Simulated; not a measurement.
Timings for ZnH4O2F2: BHLYP and B3LYP

ZnH4O2F2 has 9 atoms, and is taken here as neutral and with spin multiplicity 1. A geometry optimisation at the B3LYP-D4/def2-SVP level (107 basis functions) finished in 68 s, on 2 threads of an Intel Xeon Platinum 8259CL (Cascade Lake). Every run below took under five minutes.

Neighbour distances at the start: Zn–O 1.76 to 1.84 Å, F–H 0.91 Å, O–H 0.95 to 0.96 Å. No bond of normal length joins ZnH2O2, HF and HF, which come within 2.17 Å. Geometry optimisation, computed with an electronic-structure code. Settings: def2-SVP (107 functions). BHLYP-D4 took 57 s on 2 threads of an Arm Neoverse V2. Result: energy −2131.30195 hartree, dipole 4.50 D.

Neighbour distances at the start: Zn–O 1.78 to 1.85 Å, F–H 0.91 to 0.92 Å, O–H 0.97 Å. No bond of normal length joins ZnH2O2, HF and HF, which come within 2.17 Å. Geometry optimisation, run with an electronic-structure code. Settings: def2-SVP (107 functions). B3LYP-D4 took 68 s on 2 threads of an Intel Xeon Platinum 8259CL (Cascade Lake). Result: energy −2131.54043 hartree, dipole 1.59 D.

The B3LYP-D4 run was launched with:
    dft run input.yaml --threads 2 --pin off --max-ram 3072MiB --backend cpu --events-out ev --progress --plain --runs-dir out

Times are wall-clock times, each measured once on a shared host, where other jobs can slow it. The times of the program are those of a development build of December 2026. Unless noted, its times include a search for a lower state from other starts. The results hold for the settings shown, and need not be converged.
